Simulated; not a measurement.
The cost of calculations on Ge2SiNH9

Ge2SiNH9 (SMILES [NH2][GeH2][SiH2][GeH3]) has 13 atoms, and is taken here as neutral and with spin multiplicity 1. A run at the CCSD(T)/def2-SVP level (141 basis functions) finished in 48 s, on 2 threads of an Arm Neoverse V2. Every run below took under a minute.

Neighbour distances include: Ge–Si 2.38 to 2.39 Å, Ge–N 1.85 Å, Ge–H 1.54 to 1.55 Å, Si–H 1.50 Å. Single points, run with an electronic-structure code. Each run used 2 threads of an Arm Neoverse V2.

Method   Basis                       Energy (hartree)  Correlation energy (hartree)  Wall time  Notes
MP2      def2-TZVPP (295 functions)  −4500.27228       −0.87365                      15 s       24 frozen orbitals
CCSD(T)  def2-SVP (141 functions)    −4499.51544       −0.81757                      48 s       24 frozen orbitals

No ratio is drawn from the two times, since the runs differ in settings.

Another geometry was used too. Neighbour distances include: Ge–Si 2.34 Å, Ge–N 1.82 Å, Ge–H 1.50 to 1.53 Å, Si–H 1.47 Å. Single point, run with an electronic-structure code. Settings: def2-SVP (141 functions); no search from other starts. r²SCAN-D4 took 3.9 s on 2 threads of an Arm Neoverse V2. Result: energy −4502.93462 hartree, HOMO–LUMO gap 5.18 eV.

The CCSD(T)/def2-SVP run was launched with:
    dft run input.yaml --threads 2 --pin off --max-ram 5220MiB --events-out events.jsonl --progress --plain --runs-dir runs

Times are wall-clock times, each measured once on a shared host, where other jobs can slow it. The times of the program are those of a development build of December 2026. Unless noted, its times include a search for a lower state from other starts. The results hold for the settings shown, and need not be converged.
